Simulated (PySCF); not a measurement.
How long does B3LYP take for C5H11P?

C5H11P (SMILES CCC1CPC1) has 17 atoms, and is taken here as neutral and with spin multiplicity 1. A TDDFT calculation at the B3LYP/def2-SVPD level (212 basis functions) needed 38 s in PySCF, on 1 thread of an Arm Neoverse V1.

Neighbour distances: C–P 1.88 to 1.91 Å, C–C 1.50 to 1.56 Å, P–H 1.39 Å, C–H 1.08 to 1.21 Å. TDDFT calculation with polarisability, computed with PySCF 2.14.0 (with in-house routines). Settings: def2-SVPD (212 functions); density fitting. B3LYP (5 singlets and 2 triplets) took 38 s on 1 thread of an Arm Neoverse V1. Result: lowest singlet excitation 5.68 eV, HOMO–LUMO gap 6.57 eV.

The geometry is the same as above. NMR calculation with field gradients, run with PySCF 2.14.0 (with in-house routines). Settings: pcSseg-1 (164 functions); density fitting. PBE0 took 26 s on 1 thread of an Arm Neoverse V1. Result: mean C shielding 147.9 ppm, mean H shielding 28.53 ppm, HOMO–LUMO gap 7.17 eV.

Each time is the wall time of a single run on a host shared with other jobs, which makes it rough. Results belong to these settings; their convergence is not shown here.
